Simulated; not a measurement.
# TiN2H4Cl2: results and run times by method

TiN2H4Cl2 has 9 atoms, and is taken here with a charge of +1 and with spin multiplicity 2. A run at the PBE0-D4/def2-TZVP level (205 basis functions) took 13 s, on 4 threads of an Arm Neoverse V1.

Neighbour distances: Ti–Cl 2.22 Å, Ti–N 1.85 Å, N–H 1.02 Å. Single points, run with an electronic-structure code. Settings: def2-TZVP (205 functions); unrestricted; no search from other starts. Hardware for each run: 4 threads of an Arm Neoverse V1.

| Method | Energy (hartree) | Wall time | Notes |
| --- | --- | --- | --- |
| PBE-D4 | −1881.01853 | 7.0 s | started from an earlier run |
| PBE0-D4 | −1881.08309 | 13 s |  |
| r²SCANh-D4 | −1881.55332 | 18 s | started from an earlier run |

No ratio to PBE-D4 is drawn for PBE0-D4 or r²SCANh-D4, because of different settings or a start from an earlier run.

The PBE0-D4 run was launched with `dft run in.yaml --threads 4 --pin off --events-out ev --progress --plain --max-ram 4787MiB`.

Each time is the wall time of a single run on a host shared with other jobs, which makes it rough. The program was a development build of December 2026, and later builds may differ in speed. Results belong to these settings; their convergence is not shown here.
